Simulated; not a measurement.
How long does CCSD(T) take for GaAsNH3O2?

GaAsNH3O2 has 8 atoms, and is taken here as neutral and with spin multiplicity 1. A run at the CCSD(T)/def2-TZVPP level (231 basis functions) took 2.4 min, on 4 threads of an Intel Xeon Platinum 8488C (Sapphire Rapids). Every run below took under five minutes.

Neighbour distances include: Ga–As 2.63 Å, As–O 1.80 to 1.82 Å, As–N 1.82 Å, Ga–O 1.81 Å. Single points, run with an electronic-structure code. Each one ran with 4 threads of an Intel Xeon Platinum 8488C (Sapphire Rapids).

Method     Basis                       Energy (hartree)  Correlation energy (hartree)  HOMO–LUMO gap (eV)  Dipole (D)  Wall time  Notes
LDA        def2-TZVPP (231 functions)  −4360.08778       –                             4.28                –           1.1 s
revPBE-D4  def2-TZVPP (231 functions)  −4367.54115       –                             4.36                –           1.7 s
B97M-V     def2-TZVPP (231 functions)  −4367.06980       –                             4.68                –           5.5 s
r²SCAN-D4  def2-TZVPP (231 functions)  −4367.78898       –                             4.85                1.73        3.2 s      also forces
HSE06-D4   def2-TZVPP (231 functions)  −4367.15348       –                             5.52                –           3.5 s
PBE0-D4    def2-TZVPP (231 functions)  −4367.16138       –                             6.28                –           3.0 s
ωB97X-V    def2-TZVPP (231 functions)  −4367.45168       –                             10.48               –           7.0 s
PBE-QIDH   def2-TZVPP (231 functions)  −4366.47166       –                             –                   –           6.5 s      21 frozen orbitals
MP2        def2-QZVPP (439 functions)  −4365.38621       −1.75939                      –                   –           21 s       21 frozen orbitals
RPA@PBE    def2-TZVPP (231 functions)  −4365.20073       −1.77429                      –                   –           5.0 s      21 frozen orbitals
CCSD(T)    def2-TZVPP (231 functions)  −4364.75116       −1.22117                      –                   –           2.4 min    21 frozen orbitals

On like hardware and at like settings, PBE-QIDH/def2-TZVPP took about 5.7 times as long as LDA/def2-TZVPP, RPA@PBE/def2-TZVPP about 4.4 times and CCSD(T)/def2-TZVPP about 120 times. No ratio to LDA/def2-TZVPP is drawn for r²SCAN-D4/def2-TZVPP or MP2/def2-QZVPP, since the runs differ in settings.

The CCSD(T)/def2-TZVPP run was launched with:
    dft run in.yaml --threads 4 --pin off --events-out ev --progress --plain --max-ram 10444MiB

Each time is the wall time of a single run on a host shared with other jobs, which makes it rough. The times of the program are those of a development build of December 2026. Unless noted, its times include a search for a lower state from other starts. The results hold for the settings shown, and need not be converged.
